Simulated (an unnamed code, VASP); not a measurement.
# What r²SCAN cost for IrTlS2

The system is a crystal of composition IrTlS2. A run at the r²SCAN level (4 atoms, 10×10×10 k mesh) finished in 12 min in VASP, with 1 MPI rank on an Intel Xeon.

Cell: 4 atoms, space group R-3m, edges of 3.623, 3.623 and 7.333 Å, angles of 75.7°, 90° and 120°, 19.97 Å³ per atom. Single point with forces, stress and fields on a grid, run with VASP 6.6.1. Settings: plane waves to 550 eV with PAW (Ir, S, Tl_d); a 10×10×10 k mesh; no spin polarisation. r²SCAN took 12 min with 1 MPI rank on an Intel Xeon. Result: no gap, pressure −2.6 GPa, largest force 2.138 eV/Å.

The forces show that the atoms are well away from equilibrium. The time of r²SCAN includes a first step with PBE, which took 3.0 min.

Another cell: 4 atoms, space group R-3m, edges of 7.358 Å, angles of 30.4°, 22.66 Å³ per atom. Single point with forces, stress and populations, run with the unnamed code. Settings: plane waves to 420 eV with PAW; a 6×6×6 k mesh; spin-polarised; total moment held; LDA+U (U = 1 eV on Ir). Result: no gap, pressure −16.9 GPa, largest force 2.836 eV/Å.

The forces show that the atoms are well away from equilibrium.

Each step of the r²SCAN run was launched with `mpirun -np 1 vasp_std > vasp.out`.

Each time is the wall time of a single run on a shared host, where other jobs can slow it. The results hold for the settings shown, and need not be converged.
